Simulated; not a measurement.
The cost of calculations on Ba2TaBiO6

The system is a crystal of composition Ba2TaBiO6. A run at the HSE06 level (10 atoms, 4×4×4 k mesh) needed 82 s, on one NVIDIA H100 GPU and 2 threads of an AMD EPYC 7R13 (Zen 3). Every run below took under five minutes.

Cell: 10 atoms, space group C2/m, edges of 6.041, 6.041 and 6.109 Å, angles of 120°, 120° and 60°, 15.77 Å³ per atom. Single points with forces, stress and bands on a path, computed with an electronic-structure code. Settings: no spin polarisation.

Method  Basis        k mesh  Gap (eV)  Pressure (GPa)  Largest force (eV/Å)  Wall time  Hardware                                            Notes
PBE     PAW, 420 eV  6×6×6   2.52      3.2             0.183                 18 s       2 threads, AMD EPYC 7R13 (Zen 3)
r²SCAN  PAW, 500 eV  6×6×6   2.84      0.0             0.002                 27 s       2 threads, AMD EPYC 7R13 (Zen 3)
HF      PAW, 420 eV  4×4×4   10.27     2.7             0.233                 88 s       1 × NVIDIA H100 + 2 threads, AMD EPYC 7R13 (Zen 3)
HSE06   PAW, 420 eV  4×4×4   3.54      −0.8            0.025                 82 s       1 × NVIDIA H100 + 2 threads, AMD EPYC 7R13 (Zen 3)
PBE0    PAW, 420 eV  4×4×4   4.25      −0.8            0.020                 75 s       1 × NVIDIA H100 + 2 threads, AMD EPYC 7R13 (Zen 3)  also fields on a grid

No ratio to PBE is drawn for r²SCAN, HSE06 or PBE0, since the runs differ in hardware or settings.

Starting cell: 10 atoms, space group C2/m, edges of 6.080, 6.080 and 6.150 Å, angles of 119.9°, 119.9° and 60.1°, 16.11 Å³ per atom. Relaxations of cell and atoms, run with an electronic-structure code. Settings: a 6×6×6 k mesh; no spin polarisation. Each run used 2 threads of an AMD EPYC 7R13 (Zen 3).

Method  Basis        Relaxed volume (Å³/atom)  Gap (eV)  Wall time  Notes
PBEsol  PAW, 420 eV  15.52                     2.37      93 s       also fields on a grid
r²SCAN  PAW, 500 eV  15.77                     2.84      2.3 min

No cost ratio is given, since the runs differ in settings.

The r²SCAN (relaxation) run was launched with:
    dft run input.yaml --threads 2 --pin off --max-ram 18432MiB --backend cpu --events-out ev --progress --plain --runs-dir out

Each time is the wall time of a single run on a host shared with other jobs, which makes it rough. Other jobs may have used the GPU too. The times of the program are those of a development build of December 2026. Gaps are read on the k mesh, which can miss the band edges. The results hold for the settings shown, and need not be converged.
